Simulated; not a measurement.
# How long does r²SCAN take for C5H3ClN2O?

C5H3ClN2O (SMILES ClCC#Cc1ncno1) has 12 atoms, and is taken here as neutral and with spin multiplicity 1. A run at the r²SCAN-D4/def2-SVP level (145 basis functions) took 1.8 s, on 4 threads of an Arm Neoverse V1. Every run below took under ten seconds.

Neighbour distances include: C–Cl 1.80 Å, N–O 1.35 Å, C–O 1.34 Å, C–N 1.30 to 1.35 Å. Single points, computed with an electronic-structure code. Each one ran with 4 threads of an Arm Neoverse V1.

| Method | Basis | Energy (hartree) | Wall time | Notes |
| --- | --- | --- | --- | --- |
| r²SCAN-D4 | def2-SVP (145 functions) | −836.48416 | 1.8 s | no search from other starts |
| HF | STO-3G (52 functions) | −824.55812 | 0.22 s |  |

No ratio is drawn from the two times, since the runs differ in settings.

The r²SCAN-D4/def2-SVP run was launched with `dft run input.yaml --threads 4 --pin off --max-ram 7830MiB --events-out events.jsonl --progress --plain --runs-dir runs`.

Each time is the wall time of a single run on a shared host, where other jobs can slow it. The times of the program are those of a development build of December 2026. Unless noted, its times include a search for a lower state from other starts. Results belong to these settings; their convergence is not shown here.
